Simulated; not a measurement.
# MoH4O5: results and run times by method

The system is a crystal of composition MoH4O5. A run at the r²SCAN level (20 atoms, 4×6×3 k mesh) needed 1.9 min, on 1 thread of an Arm Neoverse V2.

Cell: 20 atoms, space group Pc, edges of 6.852, 3.997 and 7.851 Å, angles of 90°, 91.2° and 90°, 10.75 Å³ per atom. Single points with forces, stress, populations, fields on a grid and field gradients, computed with an electronic-structure code. Settings: a 4×6×3 k mesh; no spin polarisation. Each one ran with 1 thread of an Arm Neoverse V2.

| Method | Basis | Gap (eV) | Pressure (GPa) | Largest force (eV/Å) | Wall time |
| --- | --- | --- | --- | --- | --- |
| PBE | PAW, 420 eV | 2.18 | −2.7 | 0.914 | 61 s |
| r²SCAN | PAW, 500 eV | 2.45 | −6.6 | 1.315 | 1.9 min |

No ratio is drawn from the two times, since the runs differ in settings. The forces show that the atoms are well away from equilibrium.

The r²SCAN run was launched with `dft run input.yaml --threads 1 --pin off --max-ram 2560MiB --backend cpu --events-out ev --progress --plain --runs-dir out`.

Each time is the wall time of a single run on a shared host, where other jobs can slow it. The times of the program are those of a development build of December 2026. Gaps are read on the k mesh, which can miss the band edges. The results hold for the settings shown, and need not be converged.
